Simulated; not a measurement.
# Timings for WN2H4SO: MP2 and CCSD(T)

WN2H4SO has 9 atoms, and is taken here as neutral and with spin multiplicity 1. A run at the CCSD(T)/def2-SVP level (112 basis functions) took 28 s, on 2 threads of an Arm Neoverse V1. Every run below took under a minute.

Neighbour distances include: W–S 2.37 Å, W–O 1.71 Å, W–N 1.75 to 1.94 Å, S–H 1.35 Å. Single points, run with an electronic-structure code. Settings: core potential. Each one ran with 2 threads of an Arm Neoverse V1.

| Method | Basis | Energy (hartree) | Correlation energy (hartree) | Wall time | Notes |
| --- | --- | --- | --- | --- | --- |
| MP2 | def2-TZVPP (247 functions) | −651.58771 | −1.36833 | 8.7 s | 8 frozen orbitals |
| CCSD(T) | def2-SVP (112 functions) | −650.89450 | −1.08198 | 28 s | 8 frozen orbitals |

No cost ratio is given, since the runs differ in settings.

The CCSD(T)/def2-SVP run was launched with `dft run input.yaml --threads 2 --pin off --max-ram 5220MiB --events-out events.jsonl --progress --plain --runs-dir runs`.

Times are wall-clock times, each measured once on a host shared with other jobs, which makes it rough. The times of the program are those of a development build of December 2026. Unless noted, its times include a search for a lower state from other starts. Results belong to these settings; their convergence is not shown here.
